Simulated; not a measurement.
# Timings for TeSe2: PBEsol and r²SCAN

The system is a crystal of composition TeSe2. A relaxation of cell and atoms at the r²SCAN+rVV10 level (3 atoms, 6×6×4 k mesh) took 41 s, on 2 threads of an AMD EPYC 7R13 (Zen 3). Every run below took under a minute.

Starting cell: 3 atoms, space group P-3m1, edges of 3.947, 3.947 and 5.800 Å, angles of 90°, 90° and 120°, 26.08 Å³ per atom. Relaxation of cell and atoms, computed with an electronic-structure code. Settings: plane waves to 500 eV with PAW; a 6×6×4 k mesh; no spin polarisation. r²SCAN+rVV10 took 41 s on 2 threads of an AMD EPYC 7R13 (Zen 3). Result: relaxed volume 27.28 Å³/atom, gap 0.10 eV.

A busy host probably lengthened the run of r²SCAN+rVV10.

Starting cell: 12 atoms, space group P1, edges of 7.956, 8.059 and 5.796 Å, angles of 91°, 89.8° and 120.2°, 26.76 Å³ per atom. Relaxation of cell and atoms, run with an electronic-structure code. Further output: fields on a grid. Settings: plane waves to 420 eV with PAW; a 6×6×4 k mesh; no spin polarisation. PBEsol took 44 s on one NVIDIA H100 GPU and 2 threads of an AMD EPYC 7R13 (Zen 3). Result: relaxed volume 26.13 Å³/atom, gap 0.08 eV.

The r²SCAN+rVV10 run was launched with `dft run input.yaml --threads 2 --pin off --max-ram 20275MiB --backend cpu --events-out ev --progress --plain --runs-dir out`.

Times are wall-clock times, each measured once on a shared host, where other jobs can slow it. Other jobs may have used the GPU too. The program was a development build of December 2026, and later builds may differ in speed. Gaps are read on the k mesh, which can miss the band edges. Results belong to these settings; their convergence is not shown here.
